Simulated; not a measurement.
What PBE and CCSD(T) cost for CH6F2SiSn

CH6F2SiSn (SMILES F[SiH2][CH](F)[SnH3]) has 11 atoms, and is taken here as neutral and with spin multiplicity 1. A run at the CCSD(T)/def2-TZVPP level (269 basis functions) needed 6.0 s, on one NVIDIA H100 GPU and 2 threads of an AMD EPYC 7R13 (Zen 3). Every run below took under a minute.

Neighbour distances include: Sn–C 2.18 Å, Si–F 1.60 Å, Si–C 1.88 Å, C–F 1.40 Å. Single points, run with an electronic-structure code. Settings: core potential.

Method     Basis                       Energy (hartree)  Correlation energy (hartree)  HOMO–LUMO gap (eV)  Dipole (D)  Wall time  Hardware                                            Notes
PBE-D4     def2-TZVPP (269 functions)  −744.92684        –                             5.21                0.54        4.1 s      2 threads, AMD EPYC 7R13 (Zen 3)                    also forces
r²SCAN-D4  def2-TZVPP (269 functions)  −745.27480        –                             5.83                0.55        7.5 s      2 threads, AMD EPYC 7R13 (Zen 3)                    also forces
B3LYP-D4   def2-TZVPP (269 functions)  −745.44200        –                             6.97                0.54        8.5 s      2 threads, AMD EPYC 7R13 (Zen 3)                    also forces
PBE0-D4    def2-TZVPP (269 functions)  −744.97308        –                             7.41                –           5.5 s      2 threads, AMD EPYC 7R13 (Zen 3)
ωB97M-V    def2-TZVPP (269 functions)  −745.17823        –                             11.26               0.57        19 s       2 threads, AMD EPYC 7R13 (Zen 3)                    also forces
B2PLYP     def2-TZVPP (269 functions)  −744.85019        –                             –                   –           10 s       2 threads, AMD EPYC 7R13 (Zen 3)                    12 frozen orbitals
MP2        def2-QZVPP (503 functions)  −744.08845        −1.40851                      –                   –           2.8 s      1 × NVIDIA H100 + 2 threads, AMD EPYC 7R13 (Zen 3)  12 frozen orbitals
CCSD(T)    def2-TZVPP (269 functions)  −743.85378        −1.19592                      –                   –           6.0 s      1 × NVIDIA H100 + 2 threads, AMD EPYC 7R13 (Zen 3)  12 frozen orbitals

With matching settings and hardware, r²SCAN-D4/def2-TZVPP took about 1.8 times as long as PBE-D4/def2-TZVPP, and ωB97M-V/def2-TZVPP about 4.6 times. No ratio to PBE-D4/def2-TZVPP is drawn for some of the others, since the runs differ in hardware or settings.

Neighbour distances at the start include: Sn–C 2.22 Å, Si–F 1.65 Å, Si–C 1.90 Å, C–F 1.41 Å. Geometry optimisation, computed with an electronic-structure code. Settings: def2-TZVP (216 functions); core potential. PBE0-D4 took 22 s on one NVIDIA H100 GPU and 2 threads of an AMD EPYC 7R13 (Zen 3). Result: energy −744.97172 hartree, dipole 0.55 D.

The CCSD(T)/def2-TZVPP run was launched with:
    dft run in.yaml --threads 2 --pin off --events-out ev --progress --plain --max-ram 22528MiB --backend cuda --devices 0, --max-vram 18GiB

Times are wall-clock times, each measured once on a host shared with other jobs, which makes it rough. Other jobs may have used the GPU too. The program was a development build of December 2026, and later builds may differ in speed. Unless noted, its times include a search for a lower state from other starts. Results belong to these settings; their convergence is not shown here.
